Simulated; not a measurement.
# How long does PBE0 take for Zn10O10?

Zn10O10 has 20 atoms, and is taken here with a charge of +1 and with spin multiplicity 2. A run at the PBE0-D4/def2-SVP level (450 basis functions) needed 39 s, on one NVIDIA H100 GPU and 2 threads of an AMD EPYC 7R13 (Zen 3). Every run below took under a minute.

Neighbour distances: Zn–Zn 2.62 to 3.03 Å, Zn–O 1.78 to 2.17 Å. Single points, run with an electronic-structure code. Settings: def2-SVP (450 functions); unrestricted; no search from other starts; density fitting. Hardware for each run: one NVIDIA H100 GPU and 2 threads of an AMD EPYC 7R13 (Zen 3).
- LDA (started from an earlier run): 10 s; energy −18509.09722 hartree
- PBE-D4 (started from an earlier run): 9.5 s; energy −18539.83832 hartree
- PBE0-D4: 39 s; energy −18540.01180 hartree

No ratio to PBE-D4 is drawn for PBE0-D4, since the runs differ in settings.

The PBE0-D4 run was launched with `dft run in.yaml --threads 2 --pin off --events-out ev --progress --plain --max-ram 32768MiB --backend cuda --devices 0, --max-vram 18GiB`.

Times are wall-clock times, each measured once on a shared host, where other jobs can slow it. Other jobs may have used the GPU too. The program was a development build of December 2026, and later builds may differ in speed. Results belong to these settings; their convergence is not shown here.
